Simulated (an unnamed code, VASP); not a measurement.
# How long does HSE06 take for Mo?

The system is a crystal of composition Mo. A run at the HSE06 level (2 atoms, 9×9×4 k mesh) finished in 13 s in the unnamed code, on 4 threads of an Intel Xeon Platinum 8375C (Ice Lake).

Cell: 2 atoms, space group P6_3/mmc, edges of 2.730, 2.730 and 4.839 Å, angles of 90°, 90° and 120°, 15.62 Å³ per atom. Single points with forces and stress, run with the unnamed code. Settings: no spin polarisation.

| Method | Basis | k mesh | Gap (eV) | Pressure (GPa) | Wall time | Hardware |
| --- | --- | --- | --- | --- | --- | --- |
| PBEsol | PAW (an earlier set), 420 eV | 6×6×4 | none | 0.0 | 0.72 s | 2 threads, Intel Xeon at 2.3 GHz |
| r²SCAN | PAW, 500 eV | 18×18×10 | none | 5.4 | 2.8 s | 2 threads, Intel Xeon 6975P-C (Granite Rapids) |
| HSE06 | PAW (an earlier set), 420 eV | 9×9×4 | none | 0.6 | 13 s | 4 threads, Intel Xeon Platinum 8375C (Ice Lake) |

No ratio to PBEsol is drawn for r²SCAN or HSE06, since the runs differ in hardware and settings.

Starting cell: 2 atoms, space group P6_3/mmc, edges of 2.805, 2.805 and 4.580 Å, angles of 90°, 90° and 120°, 15.60 Å³ per atom. Relaxations of cell and atoms, computed with VASP 6.6.1. Settings: an 18×18×10 k mesh; no spin polarisation.

| Method | Basis | Relaxed volume (Å³/atom) | Gap (eV) |
| --- | --- | --- | --- |
| PBE | PAW (Mo_sv), 500 eV | 16.14 | none |
| r²SCAN | PAW (Mo_sv), 600 eV | 16.04 | none |

The HSE06 run was launched with `dft run input.yaml --threads 4 --pin off --max-ram 10240MiB --backend cpu --events-out ev --progress --plain --runs-dir out`.

Each time is the wall time of a single run on a host shared with other jobs, which makes it rough. The times of the unnamed code are those of a development build of December 2026. The results hold for the settings shown, and need not be converged.
